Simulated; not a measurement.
# How long does PBE0 take for GaPNHO?

GaPNHO (SMILES [NH]1[P]2[O][Ga]12) has 5 atoms, and is taken here as neutral and with spin multiplicity 3, which need not be its ground state. A run at the PBE0/def2-TZVPD level (183 basis functions) finished in 16 s, on 2 threads of an Arm Neoverse V1.

Neighbour distances include: Ga–P 2.65 Å, Ga–O 1.91 Å, Ga–N 2.02 Å, P–O 1.61 Å. Single points, computed with an electronic-structure code. Settings: unrestricted. Each run used 2 threads of an Arm Neoverse V1.
- r²SCAN-D4 (def2-SVP, 83 functions; no search from other starts): 3.0 s; energy −2396.22275 hartree
- HF (STO-3G, 38 functions): 3.0 s; energy −2366.08109 hartree

No ratio is drawn from the two times, since the runs differ in settings. ⟨S²⟩ of the unrestricted determinant reaches 2.50, against 2.00 for a pure spin state.

Another geometry was used too. Neighbour distances include: Ga–P 2.81 Å, Ga–O 2.15 Å, Ga–N 2.18 Å, P–O 1.55 Å. Single point, computed with an electronic-structure code. Settings: def2-TZVPD (183 functions); unrestricted. PBE0 took 16 s on 2 threads of an Arm Neoverse V1. Result: energy −2396.30847 hartree.

The PBE0/def2-TZVPD run was launched with `dft run input.yaml --threads 2 --pin off --max-ram 4350MiB --events-out events.jsonl --progress --plain --runs-dir runs`.

Times are wall-clock times, each measured once on a host shared with other jobs, which makes it rough. The times of the program are those of a development build of December 2026. Unless noted, its times include a search for a lower state from other starts. The results hold for the settings shown, and need not be converged.
